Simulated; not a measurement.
# InH3O at 2 levels of theory: results, times and hardware

InH3O has 5 atoms, and is taken here as neutral and with spin multiplicity 1. A run at the r²SCAN-D4/def2-SVP level (55 basis functions) took 1.8 s, on 1 thread of an Intel Xeon at 2.5 GHz (Skylake/Cascade Lake).

Neighbour distances: In–O 1.93 Å, O–H 0.95 Å. No bond of normal length joins InHO, H and H, which come within 0.80 Å. Single points, run with an electronic-structure code. Hardware for each run: 1 thread of an Intel Xeon at 2.5 GHz (Skylake/Cascade Lake).
- r²SCAN-D4 (def2-SVP, 55 functions; no search from other starts; core potential): 1.8 s; energy −267.11989 hartree
- HF (STO-3G, 35 functions): 0.84 s; energy −5758.36508 hartree

No ratio is drawn from the two times, since the runs differ in settings.

The r²SCAN-D4/def2-SVP run was launched with `dft run input.yaml --threads 1 --pin off --max-ram 2610MiB --events-out events.jsonl --progress --plain --runs-dir runs`.

Times are wall-clock times, each measured once on a host shared with other jobs, which makes it rough. The times of the program are those of a development build of December 2026. Unless noted, its times include a search for a lower state from other starts. Results belong to these settings; their convergence is not shown here.
